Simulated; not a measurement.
# How long does CCSD(T) take for C3H9BrSi?

C3H9BrSi (SMILES CC(C)([SiH3])Br) has 14 atoms, and is taken here as neutral and with spin multiplicity 1. A run at the CCSD(T)/def2-SVP level (137 basis functions) took 15 s, on 2 threads of an Intel Xeon 6975P-C (Granite Rapids). Every run below took under a minute.

Neighbour distances include: C–Br 2.03 Å, Si–C 1.92 Å, C–C 1.53 Å, Si–H 1.49 to 1.50 Å. Single points, run with an electronic-structure code. Each run used 2 threads of an Intel Xeon 6975P-C (Granite Rapids).

| Method | Basis | Energy (hartree) | Correlation energy (hartree) | Wall time | Notes |
| --- | --- | --- | --- | --- | --- |
| MP2 | def2-TZVPP (309 functions) | −2981.18515 | −0.93955 | 12 s | 17 frozen orbitals |
| CCSD(T) | def2-SVP (137 functions) | −2980.55713 | −0.85759 | 15 s | 17 frozen orbitals |

No ratio is drawn from the two times, since the runs differ in settings.

Another geometry was used too. Neighbour distances include: C–Br 2.01 Å, Si–C 1.92 Å, C–C 1.51 to 1.52 Å, Si–H 1.46 Å. Single point, computed with an electronic-structure code. Settings: def2-SVP (137 functions); no search from other starts. r²SCAN-D4 took 1.9 s on 2 threads of an Intel Xeon 6975P-C (Granite Rapids). Result: energy −2982.78331 hartree, HOMO–LUMO gap 5.55 eV.

The CCSD(T)/def2-SVP run was launched with `dft run input.yaml --threads 2 --pin off --max-ram 5220MiB --events-out events.jsonl --progress --plain --runs-dir runs`.

Each time is the wall time of a single run on a shared host, where other jobs can slow it. The program was a development build of December 2026, and later builds may differ in speed. Unless noted, its times include a search for a lower state from other starts. The results hold for the settings shown, and need not be converged.
